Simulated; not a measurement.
# How long does r²SCAN take for Ag3TlTe2?

The system is a crystal of composition Ag3TlTe2. A run at the r²SCAN level (6 atoms, 6×6×6 k mesh) took 21 s, on 2 threads of an AMD EPYC 7R13 (Zen 3). Every run below took under five minutes.

Cell: 6 atoms, space group Cmmm, edges of 8.752, 8.752 and 4.206 Å, angles of 90°, 90° and 153.4°, 24.03 Å³ per atom. Single points with forces, stress and bands on a path, computed with an electronic-structure code. Settings: a 6×6×6 k mesh; no spin polarisation. Each run used 2 threads of an AMD EPYC 7R13 (Zen 3).
- PBE (plane waves to 420 eV with PAW): 15 s; no gap, pressure 2.2 GPa, largest force 0.094 eV/Å
- r²SCAN (plane waves to 500 eV with PAW): 21 s; no gap, pressure 1.4 GPa, largest force 0.006 eV/Å

No ratio is drawn from the two times, since the runs differ in settings.

Starting cell: 6 atoms, space group Cmmm, edges of 8.144, 8.144 and 4.330 Å, angles of 90°, 90° and 151°, 23.17 Å³ per atom. Relaxation of cell and atoms, run with an electronic-structure code. Settings: plane waves to 500 eV with PAW; a 6×6×6 k mesh; no spin polarisation. r²SCAN+rVV10 took 3.8 min on 2 threads of an AMD EPYC 7R13 (Zen 3). Result: relaxed volume 24.03 Å³/atom, no gap.

The r²SCAN run was launched with `dft run input.yaml --threads 2 --pin off --max-ram 20275MiB --backend cpu --events-out ev --progress --plain --runs-dir out`.

Each time is the wall time of a single run on a shared host, where other jobs can slow it. The times of the program are those of a development build of December 2026. Results belong to these settings; their convergence is not shown here.
